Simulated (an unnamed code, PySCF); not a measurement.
# C6H4S at 5 levels of theory: results, times and hardware

C6H4S (SMILES C=CC#CC=C=S) has 11 atoms, and is taken here as neutral and with spin multiplicity 1. A run at the CCSD(T)/def2-SVP level (122 basis functions) finished in 24 s in the unnamed code, on 2 threads of an Arm Neoverse V1.

Neighbour distances: C–S 1.55 Å, C–C 1.21 to 1.40 Å, C–H 1.08 Å. TDDFT calculations with polarisability, computed with PySCF 2.14.0 (with in-house routines). Settings: def2-SVPD (179 functions); density fitting. Each one ran with 1 thread of an Arm Neoverse N1.

| Method | Lowest singlet excitation (eV) | HOMO–LUMO gap (eV) | Notes |
| --- | --- | --- | --- |
| BP86 | 1.80 | 1.71 | 1 singlet and 2 triplets |
| PBE0 | 2.09 | 3.56 | 6 singlets and 2 triplets |

Another geometry was used too. Neighbour distances: C–S 1.55 Å, C–C 1.22 to 1.42 Å, C–H 1.09 to 1.10 Å. Single points, run with the unnamed code. Each one ran with 2 threads of an Arm Neoverse V1.

| Method | Basis | Energy (hartree) | Correlation energy (hartree) | Wall time | Notes |
| --- | --- | --- | --- | --- | --- |
| MP2 | def2-TZVPP (284 functions) | −628.11621 | −1.08826 | 14 s | 11 frozen orbitals |
| CCSD(T) | def2-SVP (122 functions) | −627.61352 | −0.97903 | 24 s | 11 frozen orbitals |

No ratio is drawn from the two times, since the runs differ in settings.

Neighbour distances: C–S 1.55 Å, C–C 1.21 to 1.40 Å, C–H 1.08 Å. Single point, run with the unnamed code. Settings: def2-SVP (122 functions); no search from other starts. r²SCAN-D4 took 2.3 s on 2 threads of an Arm Neoverse V1. Result: energy −628.64396 hartree.

The CCSD(T)/def2-SVP run was launched with `dft run input.yaml --threads 2 --pin off --max-ram 4350MiB --events-out events.jsonl --progress --plain --runs-dir runs`.

Times are wall-clock times, each measured once on a shared host, where other jobs can slow it. The times of the unnamed code are those of a development build of December 2026. Unless noted, its times include a search for a lower state from other starts. The results hold for the settings shown, and need not be converged.
